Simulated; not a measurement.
# Timings for CBF2O: r²SCAN, MP2 and more

CBF2O (SMILES [C]OB(F)F) has 5 atoms, and is taken here as neutral and with spin multiplicity 2. A run at the MP2/def2-TZVPP level (155 basis functions) needed 13 s, on 1 thread of an Arm Neoverse V1. Every run below took under a minute.

Neighbour distances: C–O 1.28 Å, B–F 1.32 Å, B–O 1.38 Å. Single points, run with an electronic-structure code. Settings: unrestricted. Each run used 1 thread of an Arm Neoverse V1.

| Method | Basis | Energy (hartree) | Correlation energy (hartree) | Dipole (D) | Wall time | Notes |
| --- | --- | --- | --- | --- | --- | --- |
| PBE0 | def2-TZVPD (194 functions) | −337.67288 | – | 1.28 | 29 s | also forces |
| MP2 | def2-TZVPP (155 functions) | −337.40260 | −0.90963 | – | 13 s | 5 frozen orbitals |
| CCSD(T) | def2-SVP (70 functions) | −336.81457 | −0.73934 | – | 15 s | 5 frozen orbitals |

No ratio to PBE0/def2-TZVPD is drawn for MP2/def2-TZVPP or CCSD(T)/def2-SVP, since the runs differ in settings.

Another geometry was used too. Neighbour distances: C–O 1.20 Å, B–F 1.33 Å, B–O 1.33 Å. Single point, computed with an electronic-structure code. Settings: def2-SVP (70 functions); unrestricted; no search from other starts. r²SCAN-D4 took 2.4 s on 1 thread of an Arm Neoverse V1. Result: energy −337.45544 hartree.

The MP2/def2-TZVPP run was launched with `dft run input.yaml --threads 1 --pin off --max-ram 2610MiB --events-out events.jsonl --progress --plain --runs-dir runs`.

Times are wall-clock times, each measured once on a host shared with other jobs, which makes it rough. The program was a development build of December 2026, and later builds may differ in speed. Unless noted, its times include a search for a lower state from other starts. Results belong to these settings; their convergence is not shown here.
